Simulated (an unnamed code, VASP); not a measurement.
# Mg16HO16 at 6 levels of theory: results, times and hardware

The system is a supercell of composition Mg16HO16. A run at the HSE06 level (33 atoms, 1×1×1 shifted k mesh) finished in 42 s in the unnamed code, on 8 threads of an Arm Neoverse V2.

Cell: 33 atoms, edges of 7.369 Å, angles of 109.5°, 9.33 Å³ per atom. Single points with forces, computed with the unnamed code. Settings: a 1×1×1 shifted k mesh; spin-polarised; total moment held. Each one ran with 8 threads of an Arm Neoverse V2.
- LDA (plane waves to 420 eV with PAW (an earlier set)): 3.1 s; gap 1.10 eV, largest force 0.078 eV/Å, net moment 1.00 μB
- PBEsol (plane waves to 420 eV with PAW (an earlier set)): 3.2 s; gap 1.25 eV, largest force 0.030 eV/Å, net moment 1.00 μB
- r²SCAN (plane waves to 500 eV with PAW (an earlier set)): 7.7 s; gap 2.16 eV, largest force 0.014 eV/Å, net moment 1.00 μB
- HSE06 (plane waves to 420 eV with PAW (an earlier set)): 42 s; gap 3.08 eV, largest force 0.096 eV/Å, net moment 1.00 μB

No ratio to LDA is drawn for r²SCAN or HSE06, because of different settings or searches for a lower state. From LDA to HSE06 the gap goes from 1.10 to 3.08 eV.

Cell: 33 atoms, edges of 7.369 Å, angles of 109.5°, 9.33 Å³ per atom. Its atoms' positions may differ from those above. Single points with forces, stress and populations, run with VASP 6.6.1. Settings: a 1×1×1 k mesh; spin-polarised; total moment held.
- PBE (plane waves to 520 eV with PAW (H, Mg, O)): pressure 1.7 GPa, largest force 0.011 eV/Å, net moment 1.00 μB
- r²SCANh (plane waves to 580 eV with PAW (H, Mg, O); PRECFOCK = Fast): pressure −5.6 GPa, largest force 0.075 eV/Å, net moment 1.00 μB

The HSE06 run was launched with `dft run input.yaml --threads 8 --pin off --max-ram 19783MiB --backend cpu --events-out ev --progress --plain --runs-dir out`.

Times are wall-clock times, each measured once on a host shared with other jobs, which makes it rough. The unnamed code was a development build of December 2026, and later builds may differ in speed. With spin, its times can include a search for a lower state. Gaps lie between the cell's highest filled and lowest empty level on the k mesh. The 1×1×1 mesh is coarse, and a denser one would cost more. The results hold for the settings shown, and need not be converged.
